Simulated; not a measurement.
# Timings for CdInCl2: PBE, r²SCAN and more

The system is a crystal of composition CdInCl2. A run at the r²SCAN level (8 atoms, 12×12×2 k mesh) finished in 7.7 min, on 1 thread of an Arm Neoverse N1.

Cell: 8 atoms, space group P6_3/mmc, edges of 3.775, 3.775 and 19.538 Å, angles of 90°, 90° and 120°, 30.14 Å³ per atom. Single points with forces, stress, bands on a path, DOS, Bader charges, populations and fields on a grid, computed with an electronic-structure code. Settings: a 12×12×2 k mesh; no spin polarisation. Each run used 1 thread of an Arm Neoverse N1.
- LDA (plane waves to 420 eV with PAW): 4.6 min; no gap, pressure −3.7 GPa, largest force 0.408 eV/Å
- PBE (plane waves to 420 eV with PAW): 4.8 min; no gap, pressure 0.0 GPa, largest force 0.001 eV/Å
- r²SCAN (plane waves to 500 eV with PAW): 7.7 min; no gap, pressure −1.4 GPa, largest force 0.183 eV/Å

No ratio to PBE is drawn for r²SCAN, since the runs differ in settings.

The r²SCAN run was launched with `dft run input.yaml --threads 1 --pin off --max-ram 2560MiB --backend cpu --events-out ev --progress --plain --runs-dir out`.

Each time is the wall time of a single run on a host shared with other jobs, which makes it rough. The times of the program are those of a development build of December 2026. Results belong to these settings; their convergence is not shown here.
